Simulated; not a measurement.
# The cost of calculations on CaLa2S4

The system is a crystal of composition CaLa2S4. A run at the r²SCAN level (14 atoms, 5×5×5 k mesh) took 4.3 min, on 1 thread of an Arm Neoverse N1.

Cell: 14 atoms, space group I-42d, edges of 7.536 Å, angles of 109.7°, 109.7° and 109.1°, 23.53 Å³ per atom. Single points with forces, stress, populations and field gradients, run with an electronic-structure code. Settings: a 5×5×5 k mesh; no spin polarisation. Hardware for each run: 1 thread of an Arm Neoverse N1.
- PBE (plane waves to 420 eV with PAW): 2.1 min; gap 2.21 eV, pressure 0.1 GPa, largest force 0.045 eV/Å
- r²SCAN (plane waves to 500 eV with PAW): 4.3 min; gap 2.58 eV, pressure 0.2 GPa, largest force 0.046 eV/Å

No ratio is drawn from the two times, since the runs differ in settings.

The r²SCAN run was launched with `dft run input.yaml --threads 1 --pin off --max-ram 2560MiB --backend cpu --events-out ev --progress --plain --runs-dir out`.

Each time is the wall time of a single run on a host shared with other jobs, which makes it rough. The program was a development build of December 2026, and later builds may differ in speed. Gaps are read on the k mesh, which can miss the band edges. The results hold for the settings shown, and need not be converged.
